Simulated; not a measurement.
# Timings for LiGaHOCl: PBE, CCSD(T) and more

LiGaHOCl has 5 atoms, and is taken here as neutral and with spin multiplicity 1. A run at the CCSD(T)/def2-TZVPP level (154 basis functions) finished in 14 s, on 2 threads of an Intel Xeon 6975P-C (Granite Rapids). Every run below took under a minute.

Neighbour distances: Ga–Cl 2.19 Å, Ga–O 1.72 Å, Li–O 1.62 Å, Ga–H 1.55 Å. The geometry need not be a minimum. Single points, run with an electronic-structure code. Settings: def2-TZVPP (154 functions). Each run used 2 threads of an Intel Xeon 6975P-C (Granite Rapids).
- PBE-D4: 1.1 s; energy −2467.99308 hartree
- r²SCAN-D4: 2.0 s; energy −2468.49326 hartree
- B3LYP-D4: 1.6 s; energy −2468.65278 hartree
- PBE0-D4: 1.5 s; energy −2468.06892 hartree, HOMO–LUMO gap 5.77 eV
- ωB97M-V: 5.5 s; energy −2468.41845 hartree
- CCSD(T) (15 frozen orbitals): 14 s; energy −2466.55495 hartree, correlation energy −0.73998 hartree

At the same numerical settings on the same kind of machine, r²SCAN-D4 took about 1.9 times as long as PBE-D4, ωB97M-V about 5.2 times and CCSD(T) about 13 times.

The CCSD(T) run was launched with `dft run in.yaml --threads 2 --pin off --events-out ev --progress --plain --max-ram 4352MiB`.

Each time is the wall time of a single run on a host shared with other jobs, which makes it rough. The times of the program are those of a development build of December 2026. Unless noted, its times include a search for a lower state from other starts. The results hold for the settings shown, and need not be converged.
